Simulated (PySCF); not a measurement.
What ωB97X-D and PBE0 cost for C4H5F3O2

C4H5F3O2 (SMILES FC(F)(F)OC1COC1) has 14 atoms, and is taken here as neutral and with spin multiplicity 1. An NMR calculation at the PBE0/pcSseg-1 level (178 basis functions) finished in 20 s in PySCF, on 1 thread of an Intel Xeon Platinum 8488C (Sapphire Rapids). Every run below took under a minute.

Neighbour distances: C–F 1.32 to 1.34 Å, C–O 1.34 to 1.42 Å, C–C 1.52 to 1.53 Å, C–H 1.10 Å. TDDFT calculation with polarisability, run with PySCF 2.14.0 (with in-house routines). Settings: def2-SVPD (235 functions); density fitting; continuum solvent, acetone. ωB97X-D (6 singlets) took 41 s on 1 thread of an Intel Xeon Platinum 8488C (Sapphire Rapids). Result: lowest singlet excitation 7.29 eV, HOMO–LUMO gap 12.03 eV.

The geometry is the same as above. NMR calculation, run with PySCF 2.14.0 (with in-house routines). Settings: pcSseg-1 (178 functions); density fitting; continuum solvent, tetrahydrofuran. PBE0 took 20 s on 1 thread of an Intel Xeon Platinum 8488C (Sapphire Rapids). Result: mean C shielding 95.6 ppm, mean H shielding 26.28 ppm, HOMO–LUMO gap 9.27 eV.

Times are wall-clock times, each measured once on a host shared with other jobs, which makes it rough. Results belong to these settings; their convergence is not shown here.
